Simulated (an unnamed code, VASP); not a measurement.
# What HSE06 cost for In26SnP27

The system is a supercell of composition In26SnP27 with a charge of +1 per cell. A run at the HSE06 level (54 atoms, 1×1×1 shifted k mesh) needed 42 s in the unnamed code, on one NVIDIA H100 GPU and 4 threads of an AMD EPYC 7R13 (Zen 3).

Cell: 54 atoms, edges of 12.469 Å, angles of 60°, 25.39 Å³ per atom. Single points with forces, populations and analysis of states, computed with the unnamed code. Settings: a 1×1×1 shifted k mesh; no spin polarisation; symmetry off. Each one ran with one NVIDIA H100 GPU and 4 threads of an AMD EPYC 7R13 (Zen 3).

| Method | Basis | Gap (eV) | Largest force (eV/Å) | Wall time |
| --- | --- | --- | --- | --- |
| r²SCAN | PAW, 500 eV | 1.55 | 0.078 | 12 s |
| HSE06 | PAW, 420 eV | – | 0.109 | 42 s |

No cost ratio is given, since the runs differ in settings. At one k point in this cell, the results of HSE06 may be off.

Another structure of this composition: 54 atoms, edges of 12.433 Å, angles of 60°, 25.17 Å³ per atom. Single point with forces, stress and populations, computed with VASP 6.6.1. Settings: plane waves to 400 eV with PAW (In_d, P, Sn_d); a 1×1×1 k mesh; spin-polarised; PBE with 1 MPI rank on an AMD EPYC (Zen 5). Result: largest force 0.128 eV/Å.

The HSE06 run was launched with `dft run in.yaml --threads 4 --pin off --max-ram 61750MiB --runs-dir r --events-out ev --progress --plain --backend cuda --devices 0, --max-vram 37GiB`.

Each time is the wall time of a single run on a host shared with other jobs, which makes it rough. Other jobs may have used the GPU too. The times of the unnamed code are those of a development build of December 2026. Gaps lie between the cell's highest filled and lowest empty level on the k mesh. The results hold for the settings shown, and need not be converged.
